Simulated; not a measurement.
# How long does r²SCAN take for Sr2ZnAs2?

The system is a crystal of composition Sr2ZnAs2. A run at the r²SCAN level (5 atoms, 9×9×4 k mesh) finished in 62 s, on 2 threads of an Arm Neoverse N1. Every run below took under five minutes.

Cell: 5 atoms, space group P-6m2, edges of 4.380, 4.380 and 8.566 Å, angles of 90°, 90° and 120°, 28.47 Å³ per atom. Single points with forces, stress, Bader charges and fields on a grid, computed with an electronic-structure code. Settings: plane waves to 500 eV with PAW; a 9×9×4 k mesh; no spin polarisation. Hardware for each run: 2 threads of an Arm Neoverse N1.
- PBE: 49 s; no gap, pressure −0.3 GPa, largest force 0.073 eV/Å
- r²SCAN: 62 s; no gap, pressure −1.3 GPa, largest force 0.139 eV/Å

No cost ratio is given, since the runs differ in settings.

The r²SCAN run was launched with `dft run input.yaml --threads 2 --pin off --max-ram 4096MiB --backend cpu --events-out ev --progress --plain --runs-dir out`.

Each time is the wall time of a single run on a shared host, where other jobs can slow it. The times of the program are those of a development build of December 2026. Results belong to these settings; their convergence is not shown here.
